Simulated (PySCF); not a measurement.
# C2H5ClGeO2: results and run times by method

C2H5ClGeO2 (SMILES [Cl][GeH]1[O]CC[O]1) has 11 atoms, and is taken here as neutral and with spin multiplicity 1. A TDDFT calculation at the PBE0/def2-SVPD level (191 basis functions) needed 20 s in PySCF, on 1 thread of an Arm Neoverse V2.

Neighbour distances include: Ge–Cl 2.08 Å, Ge–O 1.78 Å, C–O 1.41 to 1.42 Å, C–C 1.54 Å. TDDFT calculations with polarisability, computed with PySCF 2.14.0 (with in-house routines). Settings: density fitting. Each run used 1 thread of an Arm Neoverse V2.
- KT2 (cc-pVDZ, 126 functions; 3 singlets and 5 triplets): 16 s; lowest singlet excitation 5.17 eV, HOMO–LUMO gap 5.09 eV
- PBE0 (def2-SVPD, 191 functions; 6 singlets and 2 triplets): 20 s; lowest singlet excitation 6.37 eV, HOMO–LUMO gap 7.64 eV

No ratio is drawn from the two times, since the runs differ in settings.

Times are wall-clock times, each measured once on a shared host, where other jobs can slow it. Results belong to these settings; their convergence is not shown here.
